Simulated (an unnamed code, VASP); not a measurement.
# How long does r²SCAN take for B4Si3?

The system is a crystal of composition B4Si3. A run at the r²SCAN level (7 atoms, 12×12×12 k mesh) needed 29 s in the unnamed code, on 1 thread of an Intel Xeon Platinum 8488C (Sapphire Rapids).

Starting cell: 7 atoms, space group R-3m, edges of 5.832 Å, angles of 39.7°, 10.41 Å³ per atom. Relaxation of cell and atoms, run with VASP 6.6.1. Settings: plane waves to 500 eV with PAW (B, Si); a 5×5×5 k mesh; no spin polarisation; PBE. Result: relaxed volume 10.01 Å³/atom, no gap.

Another cell: 7 atoms, space group R-3m, edges of 8.758 Å, angles of 19.6°, 9.40 Å³ per atom. Single point with forces and stress, run with the unnamed code. Settings: plane waves to 500 eV with PAW; a 12×12×12 k mesh; no spin polarisation. r²SCAN took 29 s on 1 thread of an Intel Xeon Platinum 8488C (Sapphire Rapids). Result: no gap, pressure −2.1 GPa, largest force 0.108 eV/Å.

The r²SCAN run was launched with `dft run input.yaml --threads 1 --pin off --max-ram 2560MiB --backend cpu --events-out ev --progress --plain --runs-dir out`.

Times are wall-clock times, each measured once on a shared host, where other jobs can slow it. The unnamed code was a development build of December 2026, and later builds may differ in speed. Results belong to these settings; their convergence is not shown here.
